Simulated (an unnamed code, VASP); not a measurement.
# The cost of calculations on ZrO

The system is a crystal of composition ZrO. A run at the r²SCAN level (2 atoms, 11×11×11 k mesh) took 68 s in VASP, with 1 MPI rank on an AMD EPYC 7R13 (Zen 3).

Cell: 2 atoms, space group Fm-3m, edges of 3.267 Å, angles of 60°, 12.33 Å³ per atom. Single points, computed with VASP 6.6.1. Settings: plane waves to 520 eV with PAW (O, Zr_sv); an 11×11×11 k mesh; no spin polarisation. Each one ran with 1 MPI rank on an AMD EPYC 7R13 (Zen 3).

| Method | Gap (eV) | Pressure (GPa) | Wall time |
| --- | --- | --- | --- |
| PBE | none | −2.8 | 18 s |
| r²SCAN | none | −5.4 | 68 s |

No ratio is drawn from the two times, because of possibly different loads on the hosts. The time of r²SCAN includes a first step with PBE, which took 15 s. A busy host probably lengthened the runs of PBE and r²SCAN.

Starting cell: 2 atoms, space group Fm-3m, edges of 3.341 Å, angles of 60°, 13.18 Å³ per atom. Relaxation of cell and atoms, run with the unnamed code. Settings: plane waves to 500 eV with PAW; an 8×8×8 k mesh; no spin polarisation; r²SCAN. Result: relaxed volume 11.98 Å³/atom, no gap.

Each step of the r²SCAN (VASP) run was launched with `mpirun -np 1 vasp_std > vasp.out`.

Each time is the wall time of a single run on a host shared with other jobs, which makes it rough. Results belong to these settings; their convergence is not shown here.
